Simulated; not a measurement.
# How long does CCSD(T) take for C6H14O?

C6H14O (SMILES CCC(C)CCO) has 21 atoms, and is taken here as neutral and with spin multiplicity 1. A run at the CCSD(T)/def2-SVP level (168 basis functions) finished in 46 s, on 4 threads of an Intel Xeon Platinum 8259CL (Cascade Lake).

Neighbour distances: C–O 1.42 Å, C–C 1.53 to 1.54 Å, O–H 0.98 Å, C–H 1.11 to 1.12 Å. Single points, run with an electronic-structure code. Each run used 4 threads of an Intel Xeon Platinum 8259CL (Cascade Lake).

| Method | Basis | Energy (hartree) | Correlation energy (hartree) | Wall time | Notes |
| --- | --- | --- | --- | --- | --- |
| MP2 | def2-TZVPP (413 functions) | −311.63667 | −1.30413 | 14 s | 7 frozen orbitals |
| CCSD(T) | def2-SVP (168 functions) | −311.16877 | −1.18096 | 46 s | 7 frozen orbitals |

No ratio is drawn from the two times, since the runs differ in settings.

Another geometry was used too. Neighbour distances: C–O 1.41 Å, C–C 1.52 to 1.53 Å, O–H 0.96 Å, C–H 1.09 to 1.10 Å. Single point, computed with an electronic-structure code. Settings: def2-SVP (168 functions); no search from other starts. r²SCAN-D4 took 2.5 s on 4 threads of an Intel Xeon Platinum 8259CL (Cascade Lake). Result: energy −311.86789 hartree.

The CCSD(T)/def2-SVP run was launched with `dft run input.yaml --threads 4 --pin off --max-ram 8700MiB --events-out events.jsonl --progress --plain --runs-dir runs`.

Times are wall-clock times, each measured once on a host shared with other jobs, which makes it rough. The program was a development build of December 2026, and later builds may differ in speed. Unless noted, its times include a search for a lower state from other starts. The results hold for the settings shown, and need not be converged.
